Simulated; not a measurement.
# Timings for W4Cu: PBE and r²SCAN

The system is a crystal of composition W4Cu. A run at the r²SCAN level (5 atoms, 12×12×12 k mesh) finished in 1.8 min, on 1 thread of an Arm Neoverse V2. Every run below took under five minutes.

Cell: 5 atoms, space group Fmmm, edges of 11.196, 11.094 and 2.719 Å, angles of 85.1°, 80.9° and 14°, 15.45 Å³ per atom. Single points with forces and stress, run with an electronic-structure code. Settings: a 12×12×12 k mesh; no spin polarisation. Each one ran with 1 thread of an Arm Neoverse V2.

| Method | Basis | Gap (eV) | Pressure (GPa) | Largest force (eV/Å) | Wall time | Notes |
| --- | --- | --- | --- | --- | --- | --- |
| PBE | PAW, 420 eV | none | 0.0 | 0.001 | 3.2 min | also bands on a path, DOS, Bader charges, populations and fields on a grid |
| r²SCAN | PAW, 500 eV | none | −4.7 | 0.039 | 1.8 min |  |

No ratio is drawn from the two times, since the runs differ in settings.

The r²SCAN run was launched with `dft run input.yaml --threads 1 --pin off --max-ram 2560MiB --backend cpu --events-out ev --progress --plain --runs-dir out`.

Each time is the wall time of a single run on a shared host, where other jobs can slow it. The program was a development build of December 2026, and later builds may differ in speed. Results belong to these settings; their convergence is not shown here.
